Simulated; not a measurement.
C4H5NSSe at 2 levels of theory: results, times and hardware

C4H5NSSe (SMILES C[Se]c1ccsn1) has 12 atoms, and is taken here as neutral and with spin multiplicity 1. A run at the r²SCAN-D4/def2-SVP level (145 basis functions) needed 2.6 s, on 4 threads of an Arm Neoverse V1. Every run below took under ten seconds.

Neighbour distances include: C–Se 1.91 to 1.96 Å, N–S 1.63 Å, C–S 1.72 Å, C–N 1.30 Å. Single points, run with an electronic-structure code. Each run used 4 threads of an Arm Neoverse V1.

Method     Basis                     Energy (hartree)  Wall time  Notes
r²SCAN-D4  def2-SVP (145 functions)  −3009.18080       2.6 s      no search from other starts
HF         STO-3G (57 functions)     −2972.97777       0.30 s

No cost ratio is given, since the runs differ in settings.

The r²SCAN-D4/def2-SVP run was launched with:
    dft run input.yaml --threads 4 --pin off --max-ram 7830MiB --events-out events.jsonl --progress --plain --runs-dir runs

Times are wall-clock times, each measured once on a host shared with other jobs, which makes it rough. The times of the program are those of a development build of December 2026. Unless noted, its times include a search for a lower state from other starts. The results hold for the settings shown, and need not be converged.
